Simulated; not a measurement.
C2H10B2: results and run times by method

C2H10B2 has 14 atoms, and is taken here as neutral and with spin multiplicity 1. A run at the CCSD(T)/def2-TZVPP level (264 basis functions) finished in 6.0 min, on 4 threads of an Arm Neoverse V2, building on an earlier run. Every run below took under ten minutes.

Neighbour distances: B–C 1.58 Å, B–B 1.81 Å, C–H 1.10 Å, B–H 1.21 to 1.33 Å. Single points, computed with an electronic-structure code. Settings: no search from other starts; started from an earlier run. Each run used 4 threads of an Arm Neoverse V2.

Method      Basis                       Energy (hartree)  Correlation energy (hartree)  HOMO–LUMO gap (eV)  Dipole (D)  Wall time  Notes
BLYP-D4     def2-TZVP (184 functions)   −131.89245        –                             6.22                –           1.2 s
PBE-D4      def2-TZVP (184 functions)   −131.76432        –                             6.09                –           1.2 s
r²SCAN-D4   def2-TZVP (184 functions)   −131.88417        –                             6.75                0.69        2.7 s      also forces
HF          def2-TZVP (184 functions)   −130.95477        –                             15.00               –           0.60 s
HSE06-D4    def2-TZVP (184 functions)   −131.79102        –                             7.70                –           1.6 s
PBE0-D4     def2-TZVP (184 functions)   −131.80152        –                             8.49                –           1.4 s
r²SCAN0-D4  def2-TZVP (184 functions)   −131.87928        –                             8.89                –           2.2 s
PBE-QIDH    def2-TZVP (184 functions)   −131.76821        –                             –                   –           2.2 s      4 frozen orbitals
MP2         def2-TZVP (184 functions)   −131.54115        −0.58638                      –                   –           1.1 s      4 frozen orbitals
RPA@PBE     def2-TZVP (184 functions)   −131.96559        −1.04808                      –                   –           2.6 s      4 frozen orbitals
CCSD(T)     def2-TZVPP (264 functions)  −131.65137        −0.69391                      –                   –           6.0 min    4 frozen orbitals

No ratio to PBE-D4/def2-TZVP is drawn for the higher levels, because of different settings or a start from an earlier run.

The CCSD(T)/def2-TZVPP run was launched with:
    dft run in.yaml --threads 4 --pin off --events-out ev --progress --plain --max-ram 3916MiB

Each time is the wall time of a single run on a host shared with other jobs, which makes it rough. The times of the program are those of a development build of December 2026. The results hold for the settings shown, and need not be converged.
